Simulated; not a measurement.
# What HF and r²SCAN cost for CH3OSbSi

CH3OSbSi has 7 atoms, and is taken here as neutral and with spin multiplicity 1. A run at the r²SCAN-D4/def2-SVP level (87 basis functions) finished in 4.5 s, on 1 thread of an Arm Neoverse V1.

Neighbour distances: Sb–O 2.02 Å, Si–O 1.59 Å, Si–C 1.93 Å, C–H 1.09 Å. Single points, run with an electronic-structure code. Each run used 1 thread of an Arm Neoverse V1.
- r²SCAN-D4 (def2-SVP, 87 functions; no search from other starts; core potential): 4.5 s; energy −644.63983 hartree
- HF (STO-3G, 49 functions): 1.5 s; energy −6649.87911 hartree

No ratio is drawn from the two times, since the runs differ in settings.

The r²SCAN-D4/def2-SVP run was launched with `dft run input.yaml --threads 1 --pin off --max-ram 2610MiB --events-out events.jsonl --progress --plain --runs-dir runs`.

Times are wall-clock times, each measured once on a shared host, where other jobs can slow it. The times of the program are those of a development build of December 2026. Unless noted, its times include a search for a lower state from other starts. The results hold for the settings shown, and need not be converged.
